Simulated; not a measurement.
# How long does CCSD(T) take for C2H3F3O2Si?

C2H3F3O2Si (SMILES CC(=O)O[Si](F)(F)F) has 11 atoms, and is taken here as neutral and with spin multiplicity 1. A run at the CCSD(T)/def2-SVP level (131 basis functions) took 26 s, on 4 threads of an Arm Neoverse V2. Every run below took under a minute.

Neighbour distances include: Si–F 1.56 to 1.57 Å, Si–O 1.64 Å, C–O 1.20 to 1.36 Å, C–C 1.49 Å. Single points, computed with an electronic-structure code. Hardware for each run: 4 threads of an Arm Neoverse V2.

| Method | Basis | Energy (hartree) | Correlation energy (hartree) | HOMO–LUMO gap (eV) | Dipole (D) | Wall time | Notes |
| --- | --- | --- | --- | --- | --- | --- | --- |
| LDA | def2-TZVPP (301 functions) | −813.18848 | – | 5.30 | – | 1.9 s |  |
| revPBE-D4 | def2-TZVPP (301 functions) | −817.79172 | – | 5.39 | – | 3.0 s |  |
| B97M-V | def2-TZVPP (301 functions) | −817.79289 | – | 6.27 | – | 13 s |  |
| r²SCAN-D4 | def2-TZVPP (301 functions) | −817.75811 | – | 6.00 | 3.06 | 7.5 s | also forces |
| BHLYP-D4 | def2-TZVPP (301 functions) | −817.80482 | – | 11.17 | – | 5.5 s |  |
| HSE06-D4 | def2-TZVPP (301 functions) | −817.33155 | – | 7.44 | – | 5.5 s |  |
| PBE0-D4 | def2-TZVPP (301 functions) | −817.36107 | – | 8.24 | – | 5.5 s |  |
| B2PLYP | def2-TZVPP (301 functions) | −817.58454 | – | – | – | 10 s | 12 frozen orbitals |
| MP2 | def2-TZVPP (301 functions) | −816.63667 | −1.63303 | – | – | 6.5 s | 12 frozen orbitals |
| RPA@PBE | def2-TZVPP (301 functions) | −817.37856 | −2.47686 | – | – | 10 s | 12 frozen orbitals |
| CCSD(T) | def2-SVP (131 functions) | −815.53384 | −1.31960 | – | – | 26 s | 12 frozen orbitals |

On like hardware and at like settings, B2PLYP/def2-TZVPP took about 5.2 times as long as LDA/def2-TZVPP, MP2/def2-TZVPP about 3.4 times and RPA@PBE/def2-TZVPP about 5.2 times. No ratio to LDA/def2-TZVPP is drawn for r²SCAN-D4/def2-TZVPP or CCSD(T)/def2-SVP, since the runs differ in settings.

The CCSD(T)/def2-SVP run was launched with `dft run in.yaml --threads 4 --pin off --events-out ev --progress --plain --max-ram 11315MiB`.

Each time is the wall time of a single run on a shared host, where other jobs can slow it. The program was a development build of December 2026, and later builds may differ in speed. Unless noted, its times include a search for a lower state from other starts. The results hold for the settings shown, and need not be converged.
